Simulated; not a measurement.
What HF and r²SCAN cost for C2HLiSn

C2HLiSn (SMILES [Li][C]#[C][SnH]) has 5 atoms, and is taken here as neutral and with spin multiplicity 1. A run at the r²SCAN-D4/def2-SVP level (68 basis functions) needed 3.6 s, on 1 thread of an Intel Xeon at 2.5 GHz (Skylake/Cascade Lake). Every run below took under ten seconds.

Neighbour distances: Sn–C 2.14 Å, C–C 1.23 Å, Li–C 1.86 Å, Sn–H 1.85 Å. Single points, run with an electronic-structure code. Each one ran with 1 thread of an Intel Xeon at 2.5 GHz (Skylake/Cascade Lake).

Method     Basis                    Energy (hartree)  Wall time  Notes
r²SCAN-D4  def2-SVP (68 functions)  −298.50038        3.6 s      no search from other starts; core potential
HF         STO-3G (43 functions)    −6045.88840       1.7 s

No ratio is drawn from the two times, since the runs differ in settings.

The r²SCAN-D4/def2-SVP run was launched with:
    dft run input.yaml --threads 1 --pin off --max-ram 2610MiB --events-out events.jsonl --progress --plain --runs-dir runs

Times are wall-clock times, each measured once on a host shared with other jobs, which makes it rough. The times of the program are those of a development build of December 2026. Unless noted, its times include a search for a lower state from other starts. Results belong to these settings; their convergence is not shown here.
